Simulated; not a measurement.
# How long does RPA@PBE take for Au4O2?

Au4O2 has 6 atoms, and is taken here with a charge of −1 and with spin multiplicity 2. A run at the RPA@PBE/def2-TZVPD level (252 basis functions) needed 30 s, on 4 threads of an Arm Neoverse V1, building on an earlier run. Every run below took under a minute.

Neighbour distances: Au–Au 2.53 to 3.23 Å, Au–O 1.92 to 2.01 Å. Single points, computed with an electronic-structure code. Settings: def2-TZVPD (252 functions); unrestricted; no search from other starts; core potential; started from an earlier run. Hardware for each run: 4 threads of an Arm Neoverse V1.

| Method | Energy (hartree) | Correlation energy (hartree) | Wall time | Notes |
| --- | --- | --- | --- | --- |
| PBE-D4 | −693.60175 | – | 12 s | also forces |
| r²SCAN-D4 | −693.72976 | – | 26 s |  |
| HF | −688.95126 | – | 38 s |  |
| B3LYP-D4 | −693.75297 | – | 28 s |  |
| PBE0-D4 | −693.35739 | – | 25 s |  |
| ωB97X-V | −693.31071 | – | 58 s |  |
| MP2 | −691.19446 | −2.24320 | 28 s | 2 frozen orbitals |
| RPA@PBE | −691.82301 | −3.08306 | 30 s | 2 frozen orbitals |

No ratio to PBE-D4 is drawn for the higher levels, since the runs differ in settings. ⟨S²⟩ of the unrestricted determinant reaches 1.37, against 0.75 for a pure spin state.

The RPA@PBE run was launched with `dft run in.yaml --threads 4 --pin off --events-out ev --progress --plain --max-ram 4787MiB`.

Each time is the wall time of a single run on a host shared with other jobs, which makes it rough. The program was a development build of December 2026, and later builds may differ in speed. The results hold for the settings shown, and need not be converged.
